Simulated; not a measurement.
The cost of calculations on Li3Al3

Li3Al3 has 6 atoms, and is taken here as neutral and with spin multiplicity 1. A run at the CCSD(T)/def2-TZVPD level (180 basis functions) finished in 23 s, on 4 threads of an Arm Neoverse V1, building on an earlier run.

Neighbour distances: Al–Al 2.52 to 2.58 Å, Li–Al 2.66 to 2.89 Å. Single points, computed with an electronic-structure code. Settings: no search from other starts; started from an earlier run. Hardware for each run: 4 threads of an Arm Neoverse V1.

Method        Basis                       Energy (hartree)  Correlation energy (hartree)  HOMO–LUMO gap (eV)  Wall time  Notes
PBE-D4        def2-TZVP (153 functions)   −749.39953        –                             0.64                1.5 s
revPBE-D4     def2-TZVP (153 functions)   −749.71858        –                             0.66                1.6 s
r²SCAN-D4     def2-TZVP (153 functions)   −749.75671        –                             0.76                3.4 s
HF            def2-TZVP (153 functions)   −748.05023        –                             5.09                0.95 s
BHLYP-D4      def2-TZVP (153 functions)   −749.82877        –                             2.89                2.5 s
CAM-B3LYP-D4  def2-TZVP (153 functions)   −749.78723        –                             3.43                2.7 s
ωB97X-V       def2-TZVP (153 functions)   −749.67283        –                             4.94                7.0 s
PBE-QIDH      def2-TZVP (153 functions)   −749.18663        –                             –                   3.6 s      15 frozen orbitals
MP2           def2-TZVP (153 functions)   −748.41962        −0.36939                      –                   1.8 s      15 frozen orbitals
RPA@PBE       def2-TZVP (153 functions)   −748.70703        −0.70142                      –                   2.8 s      15 frozen orbitals
CCSD(T)       def2-TZVPD (180 functions)  −748.48736        −0.43610                      –                   23 s       15 frozen orbitals

No ratio to PBE-D4/def2-TZVP is drawn for the higher levels, because of different settings or a start from an earlier run.

The CCSD(T)/def2-TZVPD run was launched with:
    dft run in.yaml --threads 4 --pin off --events-out ev --progress --plain --max-ram 3916MiB

Each time is the wall time of a single run on a shared host, where other jobs can slow it. The program was a development build of December 2026, and later builds may differ in speed. Results belong to these settings; their convergence is not shown here.
